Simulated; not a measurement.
# What PBE and PBE0 cost for CH5AlFNSe

CH5AlFNSe (SMILES NC(F)[Se][AlH2]) has 10 atoms, and is taken here as neutral and with spin multiplicity 1. A geometry optimisation at the PBE0/def2-SVP level (117 basis functions) needed 72 s, on 2 threads of an Intel Xeon 6975P-C (Granite Rapids). Every run below took under five minutes.

Neighbour distances at the start include: Al–Se 2.39 Å, C–Se 2.02 Å, C–F 1.40 Å, C–N 1.41 Å. Geometry optimisations, computed with an electronic-structure code. Settings: def2-SVP (117 functions).
- PBE-D4: 60 s on 2 threads of an Arm Neoverse V2; energy −2838.54579 hartree, dipole 7.58 D
- PBE0: 72 s on 2 threads of an Intel Xeon 6975P-C (Granite Rapids); energy −2838.64489 hartree, dipole 7.74 D

No ratio is drawn from the two times, since the runs differ in hardware and settings.

The PBE0 run was launched with `dft run input.yaml --threads 2 --pin off --max-ram 3072MiB --backend cpu --events-out ev --progress --plain --runs-dir out`.

Each time is the wall time of a single run on a shared host, where other jobs can slow it. The times of the program are those of a development build of December 2026. Unless noted, its times include a search for a lower state from other starts. Results belong to these settings; their convergence is not shown here.
